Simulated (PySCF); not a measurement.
C10H8F2O2: results and run times by method

C10H8F2O2 (SMILES COc1ccc2oc(C(F)F)cc2c1) has 22 atoms, and is taken here as neutral and with spin multiplicity 1. A run at the PBE0/def2-SVP level (236 basis functions) needed 25 s in PySCF, on 1 thread of an Arm Neoverse V1.

Neighbour distances: C–F 1.36 Å, C–O 1.36 to 1.41 Å, C–C 1.36 to 1.49 Å, C–H 1.07 to 1.10 Å. NMR calculation, computed with PySCF 2.14.0 (with in-house routines). Settings: 6-31G* (212 functions); density fitting. ωB97X-D took 64 s on 1 thread of an Arm Neoverse V1. Result: mean C shielding 81.4 ppm, mean H shielding 26.61 ppm, HOMO–LUMO gap 8.79 eV.

The geometry is the same as above. Single point, computed with PySCF 2.14.0 (with in-house routines). Settings: def2-SVP (236 functions); density fitting. PBE0 took 25 s on 1 thread of an Arm Neoverse V1. Result: energy −734.65171 hartree, HOMO–LUMO gap 5.33 eV, dipole 3.41 D.

Each time is the wall time of a single run on a host shared with other jobs, which makes it rough. Results belong to these settings; their convergence is not shown here.
